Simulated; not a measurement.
# Timings for Nb2S6: PBE, PBE0 and more

Nb2S6 has 8 atoms, and is taken here with a charge of +1 and with spin multiplicity 2. A run at the PBE0-D4/def2-TZVP level (302 basis functions) needed 60 s, on 4 threads of an Arm Neoverse V1. Every run below took under five minutes.

Neighbour distances: Nb–Nb 2.59 Å, Nb–S 2.27 to 2.55 Å, S–S 2.12 Å. Single points, computed with an electronic-structure code. Settings: def2-TZVP (302 functions); unrestricted; no search from other starts; core potential. Each run used 4 threads of an Arm Neoverse V1.
- PBE-D4 (started from an earlier run): 18 s; energy −2502.33320 hartree
- r²SCAN-D4 (started from an earlier run): 48 s; energy −2503.16913 hartree
- PBE0-D4: 60 s; energy −2502.40116 hartree

No ratio to PBE-D4 is drawn for r²SCAN-D4 or PBE0-D4, because of different settings or a start from an earlier run.

The PBE0-D4 run was launched with `dft run in.yaml --threads 4 --pin off --events-out ev --progress --plain --max-ram 6963MiB`.

Each time is the wall time of a single run on a shared host, where other jobs can slow it. The times of the program are those of a development build of December 2026. The results hold for the settings shown, and need not be converged.
